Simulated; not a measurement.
# The cost of calculations on CHBF2O

CHBF2O (SMILES O=[C+][BH-](F)F) has 6 atoms, and is taken here as neutral and with spin multiplicity 1. A run at the r²SCAN-D4/def2-SVP level (75 basis functions) finished in 1.6 s, on 2 threads of an Intel Xeon at 2.5 GHz (Skylake/Cascade Lake).

Neighbour distances: C–O 1.13 Å, B–F 1.35 to 1.36 Å, B–C 1.64 Å, B–H 1.21 Å. Single points, run with an electronic-structure code. Hardware for each run: 2 threads of an Intel Xeon at 2.5 GHz (Skylake/Cascade Lake).

| Method | Basis | Energy (hartree) | Wall time | Notes |
| --- | --- | --- | --- | --- |
| r²SCAN-D4 | def2-SVP (75 functions) | −338.12460 | 1.6 s | no search from other starts |
| HF | STO-3G (26 functions) | −332.31499 | 0.25 s |  |

No cost ratio is given, since the runs differ in settings.

The r²SCAN-D4/def2-SVP run was launched with `dft run input.yaml --threads 2 --pin off --max-ram 4350MiB --events-out events.jsonl --progress --plain --runs-dir runs`.

Times are wall-clock times, each measured once on a host shared with other jobs, which makes it rough. The times of the program are those of a development build of December 2026. Unless noted, its times include a search for a lower state from other starts. Results belong to these settings; their convergence is not shown here.
